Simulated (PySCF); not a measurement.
# How long does B3LYP take for C7H10BNO4?

C7H10BNO4 (SMILES CC(=O)Oc1ccc(B(O)O)n1C) has 23 atoms, and is taken here as neutral and with spin multiplicity 1. A run at the B3LYP/def2-SVP level (232 basis functions) took 25 s in PySCF, on 1 thread of an Intel Xeon at 2.6 GHz.

Neighbour distances include: C–O 1.20 to 1.38 Å, C–N 1.36 to 1.44 Å, B–O 1.36 Å, C–C 1.38 to 1.51 Å. Single point, run with PySCF 2.14.0 (with in-house routines). Settings: def2-SVP (232 functions); density fitting. B3LYP took 25 s on 1 thread of an Intel Xeon at 2.6 GHz. Result: energy −652.91188 hartree, HOMO–LUMO gap 5.34 eV, dipole 2.27 D.

The geometry is the same as above. NMR calculation, run with PySCF 2.14.0 (with in-house routines). Settings: 6-31G* (202 functions); density fitting. KT2 took 74 s on 1 thread of an Intel Xeon at 2.6 GHz. Result: mean C shielding 106.7 ppm, mean H shielding 28.61 ppm, HOMO–LUMO gap 3.80 eV.

Each time is the wall time of a single run on a host shared with other jobs, which makes it rough. The results hold for the settings shown, and need not be converged.
